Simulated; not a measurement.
# What r²SCAN and CCSD(T) cost for C3H5GeNS

C3H5GeNS (SMILES [GeH3][c]1cscn1) has 11 atoms, and is taken here as neutral and with spin multiplicity 1. A run at the CCSD(T)/def2-SVP level (131 basis functions) needed 70 s, on 2 threads of an AMD EPYC (Zen 3). Every run below took under five minutes.

Neighbour distances include: Ge–C 1.94 Å, C–S 1.72 to 1.73 Å, C–N 1.30 to 1.37 Å, C–C 1.37 Å. Single points, computed with an electronic-structure code. Each one ran with 2 threads of an AMD EPYC (Zen 3).
- MP2 (def2-TZVPP, 284 functions; 18 frozen orbitals): 36 s; energy −2645.01743 hartree, correlation energy −1.10990 hartree
- CCSD(T) (def2-SVP, 131 functions; 18 frozen orbitals): 70 s; energy −2644.30088 hartree, correlation energy −0.99125 hartree

No ratio is drawn from the two times, since the runs differ in settings.

Another geometry was used too. Neighbour distances include: Ge–C 1.94 Å, C–S 1.72 to 1.73 Å, C–N 1.28 to 1.36 Å, C–C 1.36 Å. Single point, run with an electronic-structure code. Settings: def2-SVP (131 functions); no search from other starts. r²SCAN-D4 took 6.3 s on 2 threads of an AMD EPYC (Zen 3). Result: energy −2646.60922 hartree, HOMO–LUMO gap 4.88 eV.

The CCSD(T)/def2-SVP run was launched with `dft run input.yaml --threads 2 --pin off --max-ram 5220MiB --events-out events.jsonl --progress --plain --runs-dir runs`.

Each time is the wall time of a single run on a host shared with other jobs, which makes it rough. The program was a development build of December 2026, and later builds may differ in speed. Unless noted, its times include a search for a lower state from other starts. Results belong to these settings; their convergence is not shown here.
